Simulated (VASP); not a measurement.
# Sc3Ta: results and run times by method

The system is a crystal of composition Sc3Ta. A run at the r²SCAN level (4 atoms, 6×6×6 k mesh) needed 1.9 min in VASP, with 1 MPI rank on an Intel Xeon Platinum 8488C (Sapphire Rapids). Every run below took under five minutes.

Starting cell: 4 atoms, space group Pm-3m, edges of 5.241 Å, angles of 90°, 36.00 Å³ per atom. Relaxation of cell and atoms, computed with VASP 6.6.1. Settings: plane waves to 500 eV with PAW (Sc_sv, Ta_pv); an 8×8×8 shifted k mesh; no spin polarisation. PBE took 2.7 min with 1 MPI rank on an Intel Xeon. Result: relaxed volume 36.41 Å³/atom.

Another cell: 4 atoms, space group Pm-3m, edges of 4.452 Å, angles of 90°, 22.07 Å³ per atom. Single point, run with VASP 6.6.1. Settings: plane waves to 520 eV with PAW (Sc_sv, Ta_pv); a 6×6×6 k mesh; no spin polarisation. r²SCAN took 1.9 min with 1 MPI rank on an Intel Xeon Platinum 8488C (Sapphire Rapids). Result: no gap, pressure 0.3 GPa.

The time of r²SCAN includes a first step with PBE, which took 26 s.

Each step of the r²SCAN run was launched with `mpirun -np 1 vasp_std > vasp.out`.

Each time is the wall time of a single run on a host shared with other jobs, which makes it rough. Results belong to these settings; their convergence is not shown here.
